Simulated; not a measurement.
# What PBE and PBE0 cost for CH9FO2Si

CH9FO2Si has 14 atoms, and is taken here as neutral and with spin multiplicity 1. A geometry optimisation at the PBE0-D4/6-31G* level (97 basis functions) needed 54 s, on 2 threads of an Arm Neoverse V2. Every run below took under a minute.

Neighbour distances at the start include: Si–O 1.66 Å, C–O 1.41 Å, Si–H 1.45 to 1.49 Å, F–H 0.92 Å. No bond of normal length joins CH6OSi, HF and H2O, which come within 1.92 Å. Geometry optimisation, run with an electronic-structure code. Settings: 6-31G* (97 functions). PBE0-D4 took 54 s on 2 threads of an Arm Neoverse V2. Result: energy −582.85137 hartree, dipole 2.67 D.

Neighbour distances at the start include: Si–O 1.76 Å, C–O 1.47 Å, Si–H 1.45 to 1.46 Å, F–H 0.96 Å. No bond of normal length joins CH6OSi, H2O and HF, which come within 1.53 Å. Geometry optimisation, run with an electronic-structure code. Settings: STO-3G (38 functions). PBE took 42 s on 1 thread of an Arm Neoverse V2. Result: energy −575.41670 hartree, dipole 2.55 D.

The PBE0-D4/6-31G* run was launched with `dft run input.yaml --threads 2 --pin off --max-ram 3072MiB --backend cpu --events-out ev --progress --plain --runs-dir out`.

Times are wall-clock times, each measured once on a shared host, where other jobs can slow it. The program was a development build of December 2026, and later builds may differ in speed. Unless noted, its times include a search for a lower state from other starts. Results belong to these settings; their convergence is not shown here.
